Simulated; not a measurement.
How long does RPA@PBE take for Nb2B2?

Nb2B2 has 4 atoms, and is taken here as neutral and with spin multiplicity 5, which need not be its ground state. A run at the RPA@PBE/def2-TZVP level (142 basis functions) took 8.5 s, on 2 threads of an Arm Neoverse V2, building on an earlier run.

Neighbour distances: Nb–Nb 2.46 Å, Nb–B 2.04 to 2.15 Å, B–B 1.59 Å. Single points, computed with an electronic-structure code. Settings: def2-TZVP (142 functions); unrestricted; no search from other starts; core potential; started from an earlier run. Each one ran with 2 threads of an Arm Neoverse V2.

Method        Energy (hartree)  Correlation energy (hartree)  Wall time  Notes
PBE-D4        −163.41355        –                             6.0 s
revPBE-D4     −163.54818        –                             6.0 s
B97M-V        −163.45602        –                             20 s
r²SCAN-D4     −163.45378        –                             28 s
HF            −161.86320        –                             12 s
CAM-B3LYP-D4  −163.24071        –                             17 s
PBE0-D4       −163.32435        –                             15 s
PBE-QIDH      −163.13158        –                             40 s       2 frozen orbitals
RPA@PBE       −163.14302        −1.40539                      8.5 s      2 frozen orbitals

No ratio to PBE-D4 is drawn for the higher levels, because of a start from an earlier run. ⟨S²⟩ of the unrestricted determinant reaches 8.13, against 6.00 for a pure spin state.

The RPA@PBE run was launched with:
    dft run in.yaml --threads 2 --pin off --events-out ev --progress --plain --max-ram 4352MiB

Times are wall-clock times, each measured once on a host shared with other jobs, which makes it rough. The program was a development build of December 2026, and later builds may differ in speed. The results hold for the settings shown, and need not be converged.
